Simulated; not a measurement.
# Timings for GeSiNH7O2: PBE, CCSD(T) and more

GeSiNH7O2 (SMILES O[SiH](O)[NH][GeH3]) has 12 atoms, and is taken here as neutral and with spin multiplicity 1. A run at the CCSD(T)/def2-TZVPP level (281 basis functions) needed 6.5 s, on one NVIDIA H100 GPU and 2 threads of an AMD EPYC 7R13 (Zen 3). Every run below took under ten seconds.

Neighbour distances include: Ge–N 1.84 Å, Si–O 1.64 to 1.65 Å, Si–N 1.70 Å, Ge–H 1.53 to 1.54 Å. Single points, computed with an electronic-structure code. Hardware for each run: one NVIDIA H100 GPU and 2 threads of an AMD EPYC 7R13 (Zen 3).

| Method | Basis | Energy (hartree) | Correlation energy (hartree) | HOMO–LUMO gap (eV) | Dipole (D) | Wall time | Notes |
| --- | --- | --- | --- | --- | --- | --- | --- |
| PBE-D4 | def2-TZVPP (281 functions) | −2575.45767 | – | 5.79 | 1.39 | 2.9 s | also forces |
| r²SCAN-D4 | def2-TZVPP (281 functions) | −2576.01817 | – | 6.54 | 1.42 | 2.7 s | also forces |
| B3LYP-D4 | def2-TZVPP (281 functions) | −2576.24179 | – | 7.49 | 1.43 | 2.7 s | also forces |
| PBE0-D4 | def2-TZVPP (281 functions) | −2575.54912 | – | 8.03 | – | 2.3 s |  |
| ωB97X-V | def2-TZVPP (281 functions) | −2575.85115 | – | 12.39 | – | 2.6 s |  |
| B2PLYP | def2-TZVPP (281 functions) | −2575.52746 | – | – | – | 2.7 s | 17 frozen orbitals |
| MP2 | def2-QZVPP (540 functions) | −2574.27821 | −1.40370 | – | – | 4.9 s | 17 frozen orbitals |
| CCSD(T) | def2-TZVPP (281 functions) | −2573.95635 | −1.14427 | – | – | 6.5 s | 17 frozen orbitals |

No ratio to PBE-D4/def2-TZVPP is drawn for the higher levels, because of different settings or a GPU on a shared host.

The CCSD(T)/def2-TZVPP run was launched with `dft run in.yaml --threads 2 --pin off --events-out ev --progress --plain --max-ram 22528MiB --backend cuda --devices 0, --max-vram 18GiB`.

Times are wall-clock times, each measured once on a shared host, where other jobs can slow it. Other jobs may have used the GPU too. The times of the program are those of a development build of December 2026. Unless noted, its times include a search for a lower state from other starts. The results hold for the settings shown, and need not be converged.
